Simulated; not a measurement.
# What PBE and r²SCAN cost for YbHfGeBr2

The system is a crystal of composition YbHfGeBr2. A run at the r²SCAN level (5 atoms, 12×12×4 k mesh) needed 2.4 min, on 1 thread of an Arm Neoverse V1.

Cell: 5 atoms, space group P3m1, edges of 3.957, 3.957 and 10.823 Å, angles of 90°, 90° and 120°, 29.35 Å³ per atom. Single points, run with an electronic-structure code. Settings: a 12×12×4 k mesh; no spin polarisation. Each one ran with 1 thread of an Arm Neoverse V1.

| Method | Basis | Gap (eV) | Pressure (GPa) | Largest force (eV/Å) | Wall time | Notes |
| --- | --- | --- | --- | --- | --- | --- |
| PBE | PAW, 420 eV | 0.22 | – | – | 68 s | started from an earlier run; also analysis of states |
| r²SCAN | PAW, 500 eV | 0.27 | −1.0 | 0.171 | 2.4 min | also forces and stress |

No cost ratio is given, since the runs differ in settings.

The r²SCAN run was launched with `dft run input.yaml --threads 1 --pin off --max-ram 2560MiB --backend cpu --events-out ev --progress --plain --runs-dir out`.

Each time is the wall time of a single run on a host shared with other jobs, which makes it rough. The times of the program are those of a development build of December 2026. Gaps are read on the k mesh, which can miss the band edges. Results belong to these settings; their convergence is not shown here.
